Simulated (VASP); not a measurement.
# Timings for NpP: PBE and r²SCAN

The system is a crystal of composition NpP. A run at the r²SCAN level (2 atoms, 10×10×10 k mesh) needed 6.5 min in VASP, with 1 MPI rank on an Intel Xeon Platinum 8259CL (Cascade Lake). Every run below took under ten minutes.

Cell: 2 atoms, space group Pm-3m, edges of 3.500 Å, angles of 90°, 21.43 Å³ per atom. Single points with populations, run with VASP 6.6.1. Settings: spin-polarised.

| Method | Basis | k mesh | Gap (eV) | Pressure (GPa) | Net moment (μB) | Wall time | Hardware | Notes |
| --- | --- | --- | --- | --- | --- | --- | --- | --- |
| PBE | PAW (Np, P), 510 eV | 6×6×6 | none | −9.3 | 3.91 | 23 s | 1 MPI rank, Intel Xeon 6975P-C (Granite Rapids) | also fields on a grid |
| r²SCAN | PAW (Np, P), 800 eV | 10×10×10 | none | −2.4 | 3.95 | 6.5 min | 1 MPI rank, Intel Xeon Platinum 8259CL (Cascade Lake) |  |

No cost ratio is given, since the runs differ in hardware and settings. The time of r²SCAN includes a first step with PBE, which took 1.8 min.

Each step of the r²SCAN run was launched with `mpirun -np 1 vasp_std > vasp.out`.

Times are wall-clock times, each measured once on a host shared with other jobs, which makes it rough. Some runs may not have reached the lowest state. Results belong to these settings; their convergence is not shown here.
